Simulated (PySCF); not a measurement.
# The cost of calculations on C7H14O6

C7H14O6 (SMILES COC1C(O)C(O)C(O)C(O)C1O) has 27 atoms, and is taken here as neutral and with spin multiplicity 1. An NMR calculation at the B3LYP/pcSseg-1 level (291 basis functions) needed 1.8 min in PySCF, on 1 thread of an AMD EPYC 9R14 (Zen 4).

Neighbour distances: C–O 1.40 to 1.41 Å, C–C 1.53 to 1.54 Å, O–H 0.97 Å, C–H 1.09 to 1.10 Å. NMR calculations, run with PySCF 2.14.0 (with in-house routines). Settings: pcSseg-1 (291 functions); density fitting. Each run used 1 thread of an AMD EPYC 9R14 (Zen 4).
- PBE: 2.3 min; mean C shielding 102.5 ppm, mean H shielding 28.24 ppm, HOMO–LUMO gap 6.22 eV
- B3LYP: 1.8 min; mean C shielding 103.1 ppm, mean H shielding 28.46 ppm, HOMO–LUMO gap 8.21 eV
- PBE0 (also fields on a grid): 2.4 min; mean C shielding 110.4 ppm, mean H shielding 28.37 ppm, HOMO–LUMO gap 8.80 eV

No ratio to PBE is drawn for B3LYP or PBE0, because of different settings or possibly different loads on the hosts. A busy host probably lengthened the runs of B3LYP and PBE0.

Each time is the wall time of a single run on a host shared with other jobs, which makes it rough. The results hold for the settings shown, and need not be converged.
